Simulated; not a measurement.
# Timings for LiMg107O108: PBEsol and HSE06

The system is a supercell of composition LiMg107O108 with a charge of +1 per cell. A run at the HSE06 level (216 atoms, 1×1×1 shifted k mesh) took 4.2 min, on one NVIDIA GB300 GPU and 32 threads of an Arm Neoverse V2.

Cell: 216 atoms, edges of 12.643 Å, angles of 90°, 9.36 Å³ per atom. Single point with forces, populations and analysis of states, computed with an electronic-structure code. Settings: plane waves to 420 eV with PAW; a 1×1×1 shifted k mesh; no spin polarisation; symmetry off. HSE06 took 4.2 min on one NVIDIA GB300 GPU and 32 threads of an Arm Neoverse V2. Result: gap 0.15 eV, largest force 0.035 eV/Å.

At one k point in this cell, the results of HSE06 may be off.

Starting cell: 216 atoms, edges of 12.643 Å, angles of 90°, 9.36 Å³ per atom. Its atoms' positions may differ from those above. Relaxation of the atoms, computed with an electronic-structure code. Further output: populations. Settings: plane waves to 420 eV with PAW; a 1×1×1 shifted k mesh; no spin polarisation; symmetry off. PBEsol took 16 s on one NVIDIA GB300 GPU and 32 threads of an Arm Neoverse V2. Result: no gap.

The HSE06 run was launched with `dft run in.yaml --threads 32 --pin off --max-ram 171000MiB --runs-dir r --events-out ev --progress --plain --backend cuda --devices 0,`.

Each time is the wall time of a single run on a host shared with other jobs, which makes it rough. Other jobs may have used the GPU too. The times of the program are those of a development build of December 2026. Gaps lie between the cell's highest filled and lowest empty level on the k mesh. The 1×1×1 mesh is coarse, and a denser one would cost more. The results hold for the settings shown, and need not be converged.
